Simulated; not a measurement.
# LiSi15C16H: results and run times by method

The system is a supercell of composition LiSi15C16H with a charge of −1 per cell. A run at the HSE06 level (33 atoms, 1×1×1 shifted k mesh) finished in 30 s, on 8 threads of an Arm Neoverse V2, building on an earlier run.

Cell: 33 atoms, edges of 6.188, 6.188 and 10.129 Å, angles of 90°, 90° and 120°, 10.18 Å³ per atom. Single points with forces, computed with an electronic-structure code. Settings: a 1×1×1 shifted k mesh; spin-polarised; total moment held. Each run used 8 threads of an Arm Neoverse V2.

| Method | Basis | Gap (eV) | Largest force (eV/Å) | Net moment (μB) | Wall time | Notes |
| --- | --- | --- | --- | --- | --- | --- |
| PBE | PAW (an earlier set), 550 eV | 0.59 | 0.031 | 1.00 | 4.2 s |  |
| r²SCAN | PAW (an earlier set), 500 eV | 0.92 | 0.380 | 1.00 | 6.8 s |  |
| HSE06 | PAW (an earlier set), 420 eV | – | 0.314 | – | 30 s | started from an earlier run; also populations, field gradients and analysis of states |

No ratio to PBE is drawn for r²SCAN or HSE06, since the runs differ in settings. At one k point in this cell, the results of HSE06 may be off.

The HSE06 run was launched with `dft run input.yaml --threads 8 --pin off --max-ram 19783MiB --backend cpu --events-out ev --progress --plain --runs-dir out`.

Each time is the wall time of a single run on a host shared with other jobs, which makes it rough. The program was a development build of December 2026, and later builds may differ in speed. With spin, its times can include a search for a lower state. Gaps lie between the cell's highest filled and lowest empty level on the k mesh. The 1×1×1 mesh is coarse, and a denser one would cost more. Results belong to these settings; their convergence is not shown here.
